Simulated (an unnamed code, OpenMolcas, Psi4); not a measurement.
# The cost of calculations on Mg2O2

Mg2O2 has 4 atoms, and is taken here as neutral and with spin multiplicity 1. A run at the CCSD(T)/def2-TZVPP level (126 basis functions) needed 7.5 s in the unnamed code, on 4 threads of an Arm Neoverse V1, building on an earlier run.

Neighbour distances: Mg–Mg 2.39 Å, Mg–O 1.86 Å. Single points, run with the unnamed code. Settings: no search from other starts. Each one ran with 4 threads of an Arm Neoverse V1.

| Method | Basis | Energy (hartree) | Correlation energy (hartree) | HOMO–LUMO gap (eV) | Wall time | Notes |
| --- | --- | --- | --- | --- | --- | --- |
| PBE-D4 | def2-TZVP (126 functions) | −550.32116 | – | 1.37 | 1.1 s | started from an earlier run |
| revPBE-D4 | def2-TZVP (126 functions) | −550.58439 | – | 1.37 | 1.0 s | started from an earlier run |
| r²SCAN-D4 | def2-TZVP (126 functions) | −550.59474 | – | 1.90 | 2.3 s | started from an earlier run |
| HF | 6-31G (44 functions) | −548.86571 | – | 8.58 | 0.20 s |  |
| HSE06-D4 | def2-TZVP (126 functions) | −550.32007 | – | 2.64 | 1.7 s | started from an earlier run |
| r²SCAN0-D4 | def2-TZVP (126 functions) | −550.54775 | – | 3.79 | 2.9 s | started from an earlier run |
| ωB97M-V | def2-TZVP (126 functions) | −550.65679 | – | 7.05 | 4.6 s | started from an earlier run |
| MP2 | def2-TZVP (126 functions) | −549.91847 | −0.89727 | – | 0.85 s | 4 frozen orbitals; started from an earlier run |
| RPA@PBE | def2-TZVP (126 functions) | −550.29052 | −1.32410 | – | 1.9 s | 4 frozen orbitals; started from an earlier run |
| CCSD(T) | def2-TZVPP (126 functions) | −549.94007 | −0.91887 | – | 7.5 s | 4 frozen orbitals; started from an earlier run |

No ratio to PBE-D4/def2-TZVP is drawn for the higher levels, because of different settings or a start from an earlier run.

Another geometry was used too. Neighbour distances: Mg–Mg 2.55 Å, Mg–O 1.85 Å. Single points, run with Psi4 1.11. Settings: pcseg-2 (98 functions).

| Method | Energy (hartree) | Correlation energy (hartree) | HOMO–LUMO gap (eV) | Hardware | Notes |
| --- | --- | --- | --- | --- | --- |
| M06-2X | −550.61870 | – | 4.87 | 1 thread, Intel Xeon 6975P-C (Granite Rapids) | also forces |
| B2PLYP | −550.40350 | – | – | 1 thread, Intel Xeon 6975P-C (Granite Rapids) | 4 frozen orbitals; density fitting for correlation |
| MP2 | −549.55985 | −0.56158 | – | 1 thread, Intel Xeon Platinum 8175M (Skylake) | 12 frozen orbitals |

No ratio to M06-2X is drawn for B2PLYP or MP2, since the runs differ in hardware or settings.

The geometry is the same as just above. Single points, computed with OpenMolcas 26.06. Each run used 1 thread of an Arm Neoverse V1.

| Method | Basis | Energy (hartree) | Correlation energy (hartree) | HOMO–LUMO gap (eV) | Notes |
| --- | --- | --- | --- | --- | --- |
| HF | def2-SVP (64 functions) | −548.67972 | – | 8.26 | also forces |
| PBE0 | def2-SVP (64 functions) | −549.99603 | – | 2.60 | also forces |
| B2PLYP | pcseg-2 (98 functions) | −550.40346 | – | – | 4 frozen orbitals |
| MP2 | 6-31G* (64 functions) | −549.36948 | −0.45503 | – | 4 frozen orbitals |

The CCSD(T)/def2-TZVPP run was launched with `dft run in.yaml --threads 4 --pin off --events-out ev --progress --plain --max-ram 3916MiB`.

Each time is the wall time of a single run on a host shared with other jobs, which makes it rough. The unnamed code was a development build of December 2026, and later builds may differ in speed. Results belong to these settings; their convergence is not shown here.
